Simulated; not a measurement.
# How long does HSE06 take for CuAl35N35?

The system is a supercell of composition CuAl35N35 with a charge of −1 per cell. A run at the HSE06 level (71 atoms, 1×1×1 shifted k mesh) finished in 98 s, on 8 threads of an Arm Neoverse V2, building on an earlier run. Every run below took under five minutes.

Cell: 71 atoms, edges of 9.389, 9.389 and 10.035 Å, angles of 90°, 90° and 120°, 10.79 Å³ per atom. Single points with forces, run with an electronic-structure code. Settings: a 1×1×1 shifted k mesh; no spin polarisation. Each one ran with 8 threads of an Arm Neoverse V2.
- PBE (plane waves to 420 eV with PAW (an earlier set); started from an earlier run): 6.2 s; gap 3.14 eV, largest force 0.024 eV/Å
- r²SCAN (plane waves to 500 eV with PAW (an earlier set)): 12 s; gap 3.51 eV, largest force 0.184 eV/Å
- HSE06 (plane waves to 420 eV with PAW (an earlier set); started from an earlier run; also populations and analysis of states): 98 s; gap 4.35 eV, largest force 0.316 eV/Å

No ratio to PBE is drawn for r²SCAN or HSE06, since the runs differ in settings. From PBE to HSE06 the gap goes from 3.14 to 4.35 eV.

The HSE06 run was launched with `dft run input.yaml --threads 8 --pin off --max-ram 19783MiB --backend cpu --events-out ev --progress --plain --runs-dir out`.

Times are wall-clock times, each measured once on a host shared with other jobs, which makes it rough. The program was a development build of December 2026, and later builds may differ in speed. Gaps lie between the cell's highest filled and lowest empty level on the k mesh. The 1×1×1 mesh is coarse, and a denser one would cost more. The results hold for the settings shown, and need not be converged.
